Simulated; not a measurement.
# Timings for C4H9N: PBE, CCSD(T) and more

C4H9N (SMILES NC1CCC1) has 14 atoms, and is taken here as neutral and with spin multiplicity 3, which need not be its ground state. A run at the CCSD(T)/def2-SVP level (115 basis functions) finished in 2.1 min, on 1 thread of an AMD EPYC 9R45 (Zen 5). Every run below took under five minutes.

Neighbour distances: C–N 1.45 Å, C–C 1.54 Å, N–H 1.01 Å, C–H 1.09 to 1.10 Å. Single points, computed with an electronic-structure code. Settings: def2-SVP (115 functions); unrestricted. Hardware for each run: 1 thread of an AMD EPYC 9R45 (Zen 5).

| Method | Energy (hartree) | Correlation energy (hartree) | Wall time | Notes |
| --- | --- | --- | --- | --- |
| BLYP | −212.04965 | – | 11 s |  |
| PBE | −211.88800 | – | 11 s |  |
| r²SCAN | −212.03591 | – | 15 s |  |
| HF | −210.73912 | – | 6.0 s |  |
| B3LYP | −212.16863 | – | 15 s |  |
| PBE0 | −211.91510 | – | 14 s |  |
| MP2 | −211.44797 | −0.70885 | 6.0 s | 5 frozen orbitals |
| CCSD(T) | −211.53671 | −0.79759 | 2.1 min | 5 frozen orbitals |

No ratio to PBE is drawn for the higher levels, because of different settings or searches for a lower state. MP2 gives 89 % of the correlation energy of CCSD(T).

The CCSD(T) run was launched with `dft run job.yaml --threads 1 --pin off --max-ram 3480MiB --events-out events.jsonl --progress --plain --runs-dir runs`.

Times are wall-clock times, each measured once on a shared host, where other jobs can slow it. The program was a development build of December 2026, and later builds may differ in speed. Unless noted, its times include a search for a lower state from other starts. Results belong to these settings; their convergence is not shown here.
